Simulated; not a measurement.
The cost of calculations on H3Se

H3Se has 4 atoms, and is taken here with a charge of −1 and with spin multiplicity 3, which need not be its ground state. A run at the CCSDT(Q)/aug-cc-pVDZ level (63 basis functions) needed 87 s, on 1 thread of an Arm Neoverse V1.

Neighbour distances: Se–H 1.46 to 1.80 Å. Single points, run with an electronic-structure code. Each run used 1 thread of an Arm Neoverse V1.

Method          Basis                       Energy (hartree)  Correlation energy (hartree)  Wall time  Notes
PBE             aug-cc-pVDZ (63 functions)  −2402.82864       –                             11 s       unrestricted
r²SCAN          aug-cc-pVDZ (63 functions)  −2403.17755       –                             16 s       unrestricted; also forces
HF              aug-cc-pVDZ (63 functions)  −2401.40153       –                             3.3 s      unrestricted
B3LYP           aug-cc-pVDZ (63 functions)  −2403.23180       –                             14 s       unrestricted
CAM-B3LYP       aug-cc-pVDZ (63 functions)  −2403.30300       –                             6.5 s      unrestricted
HSE06           aug-cc-pVDZ (63 functions)  −2402.90402       –                             16 s       unrestricted
B2PLYP          aug-cc-pVDZ (63 functions)  −2402.74893       –                             15 s       14 frozen orbitals; unrestricted
RPA@PBE         aug-cc-pVDZ (63 functions)  −2401.68710       −0.31130                      30 s       14 frozen orbitals; unrestricted
MRCISD+Q(10,7)  cc-pVDZ (42 functions)      −2401.49765       –                             3.9 s      frozen core; restricted open-shell
CCSD(T)         aug-cc-pVDZ (63 functions)  −2401.59173       −0.19020                      35 s       14 frozen orbitals; unrestricted; also forces
CCSDT(Q)        aug-cc-pVDZ (63 functions)  −2401.59330       −0.19177                      87 s       14 frozen orbitals; unrestricted

No ratio to PBE/aug-cc-pVDZ is drawn for the higher levels, because of different settings or searches for a lower state. The highest filled level lies above zero in at least one run, where the extra charge is then held only by the finite basis. CCSDT(Q)/aug-cc-pVDZ lies 1.57 millihartree below CCSD(T)/aug-cc-pVDZ.

The CCSDT(Q)/aug-cc-pVDZ run was launched with:
    dft run in.yaml --threads 1 --pin off --events-out ev --progress --plain --max-ram 2393MiB

Times are wall-clock times, each measured once on a shared host, where other jobs can slow it. The times of the program are those of a development build of December 2026. Unless noted, its times include a search for a lower state from other starts. The results hold for the settings shown, and need not be converged.
